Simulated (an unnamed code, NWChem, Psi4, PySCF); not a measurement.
What PBE and CCSD(T) cost for NH2

NH2 (SMILES [NH2-]) has 3 atoms, and is taken here with a charge of −1 and with spin multiplicity 1. A run at the CCSD(T)/aug-cc-pVTZ level (92 basis functions) finished in 4.5 s in the unnamed code, on 1 thread of an Arm Neoverse V1.

Neighbour distances: N–H 1.03 Å. Single points, run with the unnamed code.

Method    Basis                       Energy (hartree)  Correlation energy (hartree)  HOMO–LUMO gap (eV)  Wall time  Hardware                   Notes
BLYP      aug-cc-pVTZ (92 functions)  −55.91497         –                             0.70                3.9 s      1 thread, Arm Neoverse V1
PBE       aug-cc-pVTZ (92 functions)  −55.86119         –                             0.77                3.6 s      1 thread, Arm Neoverse V1
r²SCAN    aug-cc-pVTZ (92 functions)  −55.89177         –                             1.40                6.3 s      1 thread, Arm Neoverse V1
HF        aug-cc-pVTZ (92 functions)  −55.54843         –                             5.83                1.1 s      1 thread, Arm Neoverse V1
HSE06     aug-cc-pVTZ (92 functions)  −55.85320         –                             1.56                2.3 s      1 thread, Arm Neoverse V1
PBE0      aug-cc-pVTZ (92 functions)  −55.85635         –                             2.18                2.1 s      1 thread, Arm Neoverse V1
ωB97M-V   aug-cc-pVTZ (92 functions)  −55.89837         –                             4.83                14 s       1 thread, Arm Neoverse V1
B2PLYP    aug-cc-pVTZ (92 functions)  −55.88482         –                             –                   3.3 s      1 thread, Arm Neoverse V1  1 frozen orbital
MP2       aug-cc-pVTZ (92 functions)  −55.80944         −0.26101                      –                   1.8 s      1 thread, Arm Neoverse V1  1 frozen orbital
RPA@PBE   aug-cc-pVTZ (92 functions)  −55.94818         −0.41140                      –                   6.3 s      1 thread, Arm Neoverse V1  1 frozen orbital
CCSD(T)   aug-cc-pVTZ (92 functions)  −55.82429         −0.27585                      –                   4.5 s      1 thread, Arm Neoverse V1  1 frozen orbital
CCSDT     cc-pVDZ (24 functions)      −55.68270         −0.20243                      –                   0.32 s     1 thread, Arm Neoverse V2  1 frozen orbital; density fitting
CCSDT(Q)  3-21G (13 functions)        −55.24988         −0.11578                      –                   0.50 s     1 thread, Arm Neoverse N1  1 frozen orbital
CCSDTQ    3-21G (13 functions)        −55.24988         −0.11577                      –                   2.6 s      1 thread, Arm Neoverse N1  1 frozen orbital
full CI   3-21G (13 functions)        −55.24989         –                             –                   1.0 s      1 thread, Arm Neoverse N1  1 frozen orbital

At the same numerical settings on the same kind of machine, B2PLYP/aug-cc-pVTZ took about 1.5 times as long as HSE06/aug-cc-pVTZ, and MP2/aug-cc-pVTZ about 0.78 times. A ratio under one can come from fewer iterations or a quieter host. No ratio to HSE06/aug-cc-pVTZ is drawn for the other higher levels, because of different hardware or settings or searches for a lower state. The highest filled level lies above zero in at least one run, where the extra charge is then held only by the finite basis. MP2/aug-cc-pVTZ gives 95 % of the correlation energy of CCSD(T)/aug-cc-pVTZ.

The geometry is the same as above. Single points, computed with PySCF 2.14.0.

Method      Basis                      Energy (hartree)  Correlation energy (hartree)  HOMO–LUMO gap (eV)  Hardware                                                Notes
PBE         6-31G (13 functions)       −55.74457         –                             3.78                1 thread, Arm Neoverse V1
r²SCAN      6-31G (13 functions)       −55.78377         –                             4.71                1 thread, Arm Neoverse V1
B3LYP       6-31G (13 functions)       −55.82135         –                             5.80                1 thread, Arm Neoverse V1
B2PLYP      6-31G (13 functions)       −55.73334         –                             –                   1 thread, Arm Neoverse V1                               1 frozen orbital
MP2         6-31G (13 functions)       −55.56980         −0.11415                      –                   1 thread, Arm Neoverse V1                               1 frozen orbital
CISD        6-31G (13 functions)       −55.57471         −0.11906                      –                   1 thread, Arm Neoverse V1                               1 frozen orbital
G₀W₀@TPSSh  x2c-SVPall (24 functions)  –                 –                             10.43               1 thread, Intel Xeon at 2.5 GHz (Skylake/Cascade Lake)  sfX2C
CCSD(T)     6-31G (13 functions)       −55.58162         −0.12597                      –                   1 thread, Arm Neoverse V1                               1 frozen orbital
CCSDTQ      6-31G (13 functions)       −55.58207         −0.12642                      –                   1 thread, Arm Neoverse V1                               1 frozen orbital

No ratio to PBE/6-31G is drawn for the higher levels, because of different hardware or settings or a very short run. The highest filled level lies above zero in at least one run, where the extra charge is then held only by the finite basis. The GW gap is that between quasiparticle levels. CCSDTQ/6-31G lies 0.45 millihartree below CCSD(T)/6-31G.

The geometry is the same as above. Single points, run with Psi4 1.11. Settings: aug-cc-pVTZ (92 functions).

Method   Energy (hartree)  Correlation energy (hartree)  HOMO–LUMO gap (eV)  Hardware                                                Notes
PBE      −55.86119         –                             0.77                1 thread, Intel Xeon at 2.5 GHz (Skylake/Cascade Lake)  also forces
r²SCAN   −55.89177         –                             1.40                1 thread, Intel Xeon at 2.5 GHz (Skylake/Cascade Lake)
HF       −55.54843         –                             5.83                1 thread, Intel Xeon at 2.5 GHz (Skylake/Cascade Lake)  also forces
B3LYP    −55.93399         –                             1.87                1 thread, Intel Xeon at 2.5 GHz (Skylake/Cascade Lake)
B2PLYP   −55.88481         –                             –                   1 thread, Intel Xeon 6975P-C (Granite Rapids)           1 frozen orbital
MP2      −55.80944         −0.26101                      –                   1 thread, Intel Xeon at 2.5 GHz (Skylake/Cascade Lake)  1 frozen orbital
MP3      −55.80946         −0.26103                      –                   1 thread, Intel Xeon at 2.5 GHz (Skylake/Cascade Lake)  1 frozen orbital
CCSD(T)  −55.82429         −0.27585                      –                   1 thread, Intel Xeon at 2.5 GHz (Skylake/Cascade Lake)  1 frozen orbital

The highest filled level lies above zero in at least one run, where the extra charge is then held only by the finite basis. MP2 gives 95 % of the correlation energy of CCSD(T).

The geometry is the same as above. Single points, computed with NWChem 7.3.0. Settings: aug-cc-pVTZ (92 functions).

Method   Energy (hartree)  Correlation energy (hartree)  HOMO–LUMO gap (eV)  Hardware                                               Notes
PBE      −55.86119         –                             0.77                1 thread, Intel Xeon Platinum 8488C (Sapphire Rapids)  also forces
r²SCAN   −55.89175         –                             1.40                1 thread, Intel Xeon Platinum 8488C (Sapphire Rapids)  also forces
HF       −55.54843         –                             5.83                1 thread, Intel Xeon Platinum 8259CL (Cascade Lake)    also forces
PBE0     −55.85635         –                             2.18                1 thread, Intel Xeon Platinum 8488C (Sapphire Rapids)  also forces
B2PLYP   −55.88482         –                             –                   1 thread, AMD EPYC 7R13 (Zen 3)                        1 frozen orbital
MP2      −55.80944         −0.26101                      –                   1 thread, Intel Xeon Platinum 8259CL (Cascade Lake)    1 frozen orbital; also forces
CCSD(T)  −55.82429         −0.27585                      –                   1 thread, Intel Xeon Platinum 8259CL (Cascade Lake)    1 frozen orbital

The highest filled level lies above zero in at least one run, where the extra charge is then held only by the finite basis. MP2 gives 95 % of the correlation energy of CCSD(T).

The CCSD(T)/aug-cc-pVTZ (unnamed code) run was launched with:
    dft run in.yaml --threads 1 --pin off --max-ram 3480MiB --events-out events.jsonl --progress --plain --runs-dir runs

Each time is the wall time of a single run on a host shared with other jobs, which makes it rough. The unnamed code was a development build of December 2026, and later builds may differ in speed. Unless noted, its times include a search for a lower state from other starts. Results belong to these settings; their convergence is not shown here.
